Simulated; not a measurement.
# The cost of calculations on LaCuO3

The system is a crystal of composition LaCuO3. A run at the r²SCAN level (10 atoms, 6×6×6 k mesh) finished in 1.9 min, on 4 threads of an Arm Neoverse V1. Every run below took under five minutes.

Cell: 10 atoms, space group R-3c, edges of 5.453 Å, angles of 61.4°, 11.82 Å³ per atom. Single points with forces and stress, computed with an electronic-structure code. Settings: a 6×6×6 k mesh. Each run used 4 threads of an Arm Neoverse V1.
- PBE (plane waves to 420 eV with PAW; no spin polarisation): 4.0 s; no gap, pressure 0.0 GPa, largest force 0.000 eV/Å
- r²SCAN (plane waves to 500 eV with PAW; spin-polarised; also populations and fields on a grid): 1.9 min; no gap, pressure −4.5 GPa, largest force 0.116 eV/Å, net moment 0.14 μB

No ratio is drawn from the two times, since the runs differ in settings.

The r²SCAN run was launched with `dft run input.yaml --threads 4 --pin off --max-ram 8192MiB --backend cpu --events-out ev --progress --plain --runs-dir out`.

Each time is the wall time of a single run on a shared host, where other jobs can slow it. The program was a development build of December 2026, and later builds may differ in speed. With spin, its times can include a search for a lower state. Some runs may not have reached the lowest state. The results hold for the settings shown, and need not be converged.
